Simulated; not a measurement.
# What r²SCAN and CCSD(T) cost for CBOP

CBOP (SMILES [O-]C1=B[P]1) has 4 atoms, and is taken here with a charge of −1 and with spin multiplicity 2. A run at the CCSD(T)/def2-SVPD level (87 basis functions) needed 22 s, on 1 thread of an Arm Neoverse V1.

Neighbour distances: C–P 1.93 Å, B–P 1.81 Å, C–O 1.21 Å, B–C 1.49 Å. Single points, run with an electronic-structure code. Settings: unrestricted. Each one ran with 1 thread of an Arm Neoverse V1.

| Method | Basis | Energy (hartree) | Correlation energy (hartree) | Wall time | Notes |
| --- | --- | --- | --- | --- | --- |
| PBE0 | def2-TZVPD (157 functions) | −479.27415 | – | 11 s | also forces |
| MP2 | def2-TZVPPD (162 functions) | −478.76817 | −0.61902 | 12 s | 8 frozen orbitals |
| CCSD(T) | def2-SVPD (87 functions) | −478.44541 | −0.56715 | 22 s | 8 frozen orbitals |

No ratio to PBE0/def2-TZVPD is drawn for MP2/def2-TZVPPD or CCSD(T)/def2-SVPD, since the runs differ in settings. The highest filled level lies above zero in at least one run, where the extra charge is then held only by the finite basis. ⟨S²⟩ of the unrestricted determinant reaches 0.92, against 0.75 for a pure spin state.

Another geometry was used too. Neighbour distances: C–P 1.84 Å, B–P 1.82 Å, C–O 1.22 Å, B–C 1.48 Å. Single point, computed with an electronic-structure code. Settings: def2-SVPD (87 functions); unrestricted; no search from other starts. r²SCAN-D4 took 3.9 s on 1 thread of an Arm Neoverse V1. Result: energy −479.20147 hartree.

The CCSD(T)/def2-SVPD run was launched with `dft run input.yaml --threads 1 --pin off --max-ram 2610MiB --events-out events.jsonl --progress --plain --runs-dir runs`.

Times are wall-clock times, each measured once on a host shared with other jobs, which makes it rough. The program was a development build of December 2026, and later builds may differ in speed. Unless noted, its times include a search for a lower state from other starts. Results belong to these settings; their convergence is not shown here.
